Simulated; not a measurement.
# Si17N23S: results and run times by method

The system is a supercell of composition Si17N23S. A run at the HSE06 level (41 atoms, 1×1×1 shifted k mesh) took 76 s, on 7 threads of an Arm Neoverse V2.

Starting cell: 41 atoms, edges of 7.625, 7.625 and 8.731 Å, angles of 90°, 90° and 120°, 10.72 Å³ per atom. Relaxation of the atoms, computed with an electronic-structure code. Further output: populations. Settings: plane waves to 420 eV with PAW; a 1×1×1 shifted k mesh; spin-polarised; symmetry off. PBEsol took 37 s on 7 threads of an Arm Neoverse V2. Result: gap 0.13 eV, net moment 3.00 μB.

Cell: 41 atoms, edges of 7.625, 7.625 and 8.731 Å, angles of 90°, 90° and 120°, 10.72 Å³ per atom. Its atoms' positions may differ from those above. Single point with forces, populations and analysis of states, computed with an electronic-structure code. Settings: plane waves to 420 eV with PAW; a 1×1×1 shifted k mesh; spin-polarised; symmetry off; total moment held. HSE06 took 76 s on 7 threads of an Arm Neoverse V2. Result: gap 2.18 eV, largest force 0.501 eV/Å, net moment 1.00 μB.

At one k point in this cell, the results of HSE06 may be off. The forces show that the atoms are well away from equilibrium.

The HSE06 run was launched with `dft run in.yaml --threads 7 --pin off --max-ram 13300MiB --runs-dir r --events-out ev --progress --plain`.

Times are wall-clock times, each measured once on a shared host, where other jobs can slow it. The program was a development build of December 2026, and later builds may differ in speed. With spin, its times can include a search for a lower state. Gaps lie between the cell's highest filled and lowest empty level on the k mesh. The 1×1×1 mesh is coarse, and a denser one would cost more. The results hold for the settings shown, and need not be converged.
